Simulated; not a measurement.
# Si8O15: results and run times by method

The system is a supercell of composition Si8O15 with a charge of −1 per cell. A run at the HSE06 level (23 atoms, 1×1×1 shifted k mesh) finished in 11 s, on 8 threads of an Intel Xeon 6975P-C (Granite Rapids), building on an earlier run. Every run below took under a minute.

Cell: 23 atoms, edges of 8.726, 8.726 and 7.186 Å, angles of 65.7°, 65.7° and 48.6°, 15.93 Å³ per atom. Single points with forces, computed with an electronic-structure code. Settings: a 1×1×1 shifted k mesh; spin-polarised; total moment held. Hardware for each run: 8 threads of an Intel Xeon 6975P-C (Granite Rapids).
- PBE (plane waves to 550 eV with PAW (an earlier set)): 1.9 s; gap 0.98 eV, largest force 0.019 eV/Å, net moment 1.00 μB
- r²SCAN (plane waves to 500 eV with PAW (an earlier set)): 3.1 s; gap 1.43 eV, largest force 0.341 eV/Å, net moment 1.00 μB
- HSE06 (plane waves to 420 eV with PAW (an earlier set); started from an earlier run; also populations, field gradients and analysis of states): 11 s; gap 1.97 eV, largest force 0.432 eV/Å, net moment 1.00 μB

No ratio to PBE is drawn for r²SCAN or HSE06, since the runs differ in settings.

The HSE06 run was launched with `dft run input.yaml --threads 8 --pin off --max-ram 19783MiB --backend cpu --events-out ev --progress --plain --runs-dir out`.

Each time is the wall time of a single run on a shared host, where other jobs can slow it. The program was a development build of December 2026, and later builds may differ in speed. With spin, its times can include a search for a lower state. Gaps lie between the cell's highest filled and lowest empty level on the k mesh. The 1×1×1 mesh is coarse, and a denser one would cost more. The results hold for the settings shown, and need not be converged.
